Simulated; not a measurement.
# What PBE and r²SCAN cost for Ta2Al5

The system is a crystal of composition Ta2Al5. A run at the r²SCAN level (14 atoms, 4×4×12 k mesh) needed 74 s, on 1 thread of an Intel Xeon Platinum 8259CL (Cascade Lake). Every run below took under five minutes.

Cell: 14 atoms, space group P4/mbm, edges of 9.342, 9.342 and 2.837 Å, angles of 90°, 17.68 Å³ per atom. Single points with forces and stress, computed with an electronic-structure code. Settings: a 4×4×12 k mesh; no spin polarisation. Each run used 1 thread of an Intel Xeon Platinum 8259CL (Cascade Lake).
- PBE (plane waves to 420 eV with PAW; also bands on a path, DOS, populations and fields on a grid): 2.1 min; no gap, pressure 0.0 GPa, largest force 0.002 eV/Å
- r²SCAN (plane waves to 500 eV with PAW): 74 s; no gap, pressure −1.7 GPa, largest force 0.064 eV/Å

No ratio is drawn from the two times, since the runs differ in settings.

The r²SCAN run was launched with `dft run input.yaml --threads 1 --pin off --max-ram 2560MiB --backend cpu --events-out ev --progress --plain --runs-dir out`.

Times are wall-clock times, each measured once on a host shared with other jobs, which makes it rough. The times of the program are those of a development build of December 2026. The results hold for the settings shown, and need not be converged.
